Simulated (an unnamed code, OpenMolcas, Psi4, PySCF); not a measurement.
# What B3LYP cost for C3H4F2

C3H4F2 (SMILES CC(F)=CF) has 9 atoms, and is taken here as neutral and with spin multiplicity 1.

Neighbour distances: C–F 1.33 to 1.34 Å, C–C 1.32 to 1.48 Å, C–H 1.08 to 1.09 Å. Single points, computed with the unnamed code. Settings: def2-SVP (90 functions). Each one ran with 1 thread of an AMD EPYC 9R45 (Zen 5).

| Method | Energy (hartree) | Correlation energy (hartree) | HOMO–LUMO gap (eV) | Wall time | Notes |
| --- | --- | --- | --- | --- | --- |
| SVWN5 | −313.78940 | – | 5.44 | 1.9 s |  |
| revPBE | −316.03381 | – | 5.51 | 2.7 s |  |
| r²SCAN | −315.97397 | – | 5.97 | 4.8 s |  |
| HF | −314.52309 | – | 14.79 | 1.3 s |  |
| B3LYP | −316.13397 | – | 7.36 | 3.6 s |  |
| HSE06 | −315.78949 | – | 7.06 | 3.9 s |  |
| ωB97M-V | −316.02122 | – | 12.34 | 26 s |  |
| B2PLYP | −315.84931 | – | – | 4.8 s | 5 frozen orbitals |
| MP2 | −315.29012 | −0.76703 | – | 1.6 s | 5 frozen orbitals |
| RPA@PBE | −315.66501 | −1.18516 | – | 4.8 s | 5 frozen orbitals |
| CCSD(T) | −315.34745 | −0.82436 | – | 15 s | 5 frozen orbitals |

With matching settings and hardware, B2PLYP took about 2.5 times as long as SVWN5, MP2 about 0.83 times and RPA@PBE about 2.5 times. A ratio under one can come from fewer iterations or a quieter host. No ratio to SVWN5 is drawn for CCSD(T), since the runs differ in settings. MP2 gives 93 % of the correlation energy of CCSD(T).

Another geometry was used too. Neighbour distances: C–F 1.34 to 1.35 Å, C–C 1.32 to 1.48 Å, C–H 1.08 to 1.09 Å. Single points, run with Psi4 1.11. Settings: 6-31G* (78 functions).

| Method | Energy (hartree) | Correlation energy (hartree) | HOMO–LUMO gap (eV) | Dipole (D) | Hardware | Notes |
| --- | --- | --- | --- | --- | --- | --- |
| PBE | −316.01677 | – | 5.45 | 0.59 | 1 thread, Intel Xeon 6975P-C (Granite Rapids) | also forces |
| r²SCAN | −316.20522 | – | 5.94 | 0.62 | 1 thread, Intel Xeon 6975P-C (Granite Rapids) | also forces |
| HF | −314.76485 | – | 15.02 | 0.61 | 1 thread, Intel Xeon Platinum 8581C (Emerald Rapids) | also forces |
| ωB97M-V | −316.25694 | – | 12.38 | 0.60 | 1 thread, AMD EPYC 9R45 (Zen 5) |  |
| B2PLYP | −316.06840 | – | – | – | 1 thread, AMD EPYC 9R45 (Zen 5) | 5 frozen orbitals; density fitting for correlation |
| MP2 | −315.47820 | −0.71334 | – | – | 1 thread, Intel Xeon Platinum 8581C (Emerald Rapids) | 5 frozen orbitals |
| MP3 | −315.49876 | −0.73391 | – | – | 1 thread, AMD EPYC 9R45 (Zen 5) | 5 frozen orbitals |
| CCSD | −315.51075 | −0.74590 | – | – | 1 thread, Intel Xeon Platinum 8581C (Emerald Rapids) | 5 frozen orbitals |

MP2 gives 96 % of the correlation energy of CCSD.

Another geometry was used too. Neighbour distances: C–F 1.33 to 1.34 Å, C–C 1.33 to 1.48 Å, C–H 1.09 to 1.10 Å. NMR calculations, run with PySCF 2.14.0 (with in-house routines). Settings: pcSseg-2 (236 functions); density fitting. Each one ran with 1 thread of an Arm Neoverse N1.

| Method | Mean C shielding (ppm) | Mean H shielding (ppm) | HOMO–LUMO gap (eV) |
| --- | --- | --- | --- |
| PBE | 69.8 | 27.86 | 5.26 |
| B3LYP | 68.5 | 28.04 | 7.07 |

Neighbour distances: C–F 1.33 to 1.34 Å, C–C 1.32 to 1.48 Å, C–H 1.08 to 1.09 Å. Single points, run with OpenMolcas 26.06. Settings: def2-SVP (90 functions). Each run used 1 thread of an Arm Neoverse V1.

| Method | Energy (hartree) | Correlation energy (hartree) | HOMO–LUMO gap (eV) | Dipole (D) | Notes |
| --- | --- | --- | --- | --- | --- |
| PBE | −315.79080 | – | 5.49 | 2.35 | also forces |
| r²SCAN | −315.97396 | – | 5.97 | 2.60 | also forces |
| HF | −314.52309 | – | 14.79 | 3.27 | also forces |
| B3LYP | −316.13397 | – | 7.37 | 2.60 | also forces |
| B2PLYP | −315.84931 | – | – | – | 5 frozen orbitals |
| MP2 | −315.29012 | −0.76703 | – | – | 5 frozen orbitals |
| CCSD(T) | −315.34745 | −0.82436 | – | – | 5 frozen orbitals |

MP2 gives 93 % of the correlation energy of CCSD(T).

The CCSD(T)/def2-SVP (OpenMolcas) run was launched with `pymolcas job.inp > job.log`.

Each time is the wall time of a single run on a host shared with other jobs, which makes it rough. The times of the unnamed code are those of a development build of December 2026. Unless noted, its times include a search for a lower state from other starts. Results belong to these settings; their convergence is not shown here.
